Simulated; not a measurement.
# C20H60Si9 at 2 levels of theory: results, times and hardware

C20H60Si9 (SMILES C[Si](C)(C)[Si](C)(C)[Si](C)(C)[Si](C)(C)[Si](C)(C)[Si](C)(C)[Si](C)(C)[Si](C)(C)[Si](C)(C)C) has 89 atoms, and is taken here as neutral and with spin multiplicity 3, which need not be its ground state. A run at the PBE0-D4/def2-TZVP level (1313 basis functions) finished in 55 s, on one NVIDIA H100 GPU and 4 threads of an AMD EPYC 7R13 (Zen 3). Every run below took under a minute.

Neighbour distances: Si–Si 2.36 to 2.37 Å, Si–C 1.90 to 1.92 Å, C–H 1.11 Å. Single points, run with an electronic-structure code. Settings: def2-TZVP (1313 functions); unrestricted; no search from other starts; density fitting. Each one ran with one NVIDIA H100 GPU and 4 threads of an AMD EPYC 7R13 (Zen 3).

| Method | Energy (hartree) | Wall time | Notes |
| --- | --- | --- | --- |
| PBE-D4 | −3401.78869 | 19 s | started from an earlier run |
| PBE0-D4 | −3402.18549 | 55 s |  |

No ratio is drawn from the two times, since the runs differ in settings.

The PBE0-D4 run was launched with `dft run in.yaml --threads 4 --pin off --events-out ev --progress --plain --max-ram 46080MiB --backend cuda --devices 0, --max-vram 37GiB`.

Times are wall-clock times, each measured once on a host shared with other jobs, which makes it rough. Other jobs may have used the GPU too. The times of the program are those of a development build of December 2026. The results hold for the settings shown, and need not be converged.
